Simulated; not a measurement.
# MgO: what the fields show

The calculation's input:

```
crystal:
  lattice:
    - [0.0, 2.105, 2.105]
    - [2.105, 0.0, 2.105]
    - [2.105, 2.105, 0.0]
  atoms:
    - { symbol: Mg, position: [0.0, 0.0, 0.0] }
    - { symbol: O, position: [0.5, 0.5, 0.5] }
kpoints:
  mp_grid: { grid: [8, 8, 8] }
scf:
  occupations: { method: gaussian, width: 0.05 }
output:
  forces: true
  bader: true
  write_density: true
  write_potential: true
  elf: true
  volumetric_format: npy
```

Command:

```sh
dft run input.yaml --threads 1 --pin off --max-ram 2560MiB --backend cpu --events-out ev --progress --plain --runs-dir out
```

Below, planes, directions and counts refer to the conventional cell (a = 4.21 Å, b = 4.21 Å, c = 4.21 Å, α = 90.00°, β = 90.00°, γ = 90.00°).

Space group Fm-3m; a generated structure, not necessarily the stable one.

Level of theory: PBE, PAW plane waves.

In a PAW calculation such maps are meaningful between the atoms, not at the nuclei.

[The picture that belongs here is missing.]

Figure 1. Electron localisation function on the (100) plane of the conventional cell.

**What do the fields say about this system?**

- The plane passes through Mg and O nuclei.
- Mg–O (2.10 Å): the ELF peaks at about 0.85 in the valence shell of O, 0.6 Å from its nucleus, and is about 0.35 at the midpoint; a largely ionic contact.

[The picture that belongs here is missing.]

Figure 2. Isosurface of the electron localisation function at 0.6 (yellow), seen slightly off an axis. Only the valence region is drawn (cores and ρ < 0.01 e/Å³ removed). Sticks mark near contacts.

**Describe the localisation domains.**

The ELF exceeds this value in four regions wrapped around O (the valence shell of each), counted in one cell of 8 atoms. Any copies at cell faces, edges or corners count once.

**Metal or insulator at this level of theory?**

It is gapped, with a Kohn–Sham gap of 4.8 eV between the points of the k-point mesh, an upper bound.
